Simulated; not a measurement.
# The cost of calculations on C4H3ClNP

C4H3ClNP (SMILES Clc1cnccp1) has 10 atoms, and is taken here as neutral and with spin multiplicity 1. A run at the CCSD(T)/def2-SVP level (121 basis functions) finished in 29 s, on 2 threads of an Intel Xeon at 2.7 GHz. Every run below took under a minute.

Neighbour distances include: C–Cl 1.73 Å, C–P 1.73 to 1.74 Å, C–N 1.33 Å, C–C 1.39 to 1.40 Å. Single points, run with an electronic-structure code. Hardware for each run: 2 threads of an Intel Xeon at 2.7 GHz.

| Method | Basis | Energy (hartree) | Correlation energy (hartree) | Wall time | Notes |
| --- | --- | --- | --- | --- | --- |
| MP2 | def2-TZVPP (281 functions) | −1009.12462 | −1.15476 | 26 s | 15 frozen orbitals |
| CCSD(T) | def2-SVP (121 functions) | −1008.46443 | −1.00515 | 29 s | 15 frozen orbitals |

No ratio is drawn from the two times, since the runs differ in settings.

Another geometry was used too. Neighbour distances include: C–Cl 1.73 Å, C–P 1.74 to 1.75 Å, C–N 1.32 Å, C–C 1.38 Å. Single point, run with an electronic-structure code. Settings: def2-SVP (121 functions); no search from other starts. r²SCAN-D4 took 3.3 s on 2 threads of an Intel Xeon at 2.7 GHz. Result: energy −1009.93501 hartree.

The CCSD(T)/def2-SVP run was launched with `dft run input.yaml --threads 2 --pin off --max-ram 4350MiB --events-out events.jsonl --progress --plain --runs-dir runs`.

Each time is the wall time of a single run on a shared host, where other jobs can slow it. The times of the program are those of a development build of December 2026. Unless noted, its times include a search for a lower state from other starts. The results hold for the settings shown, and need not be converged.
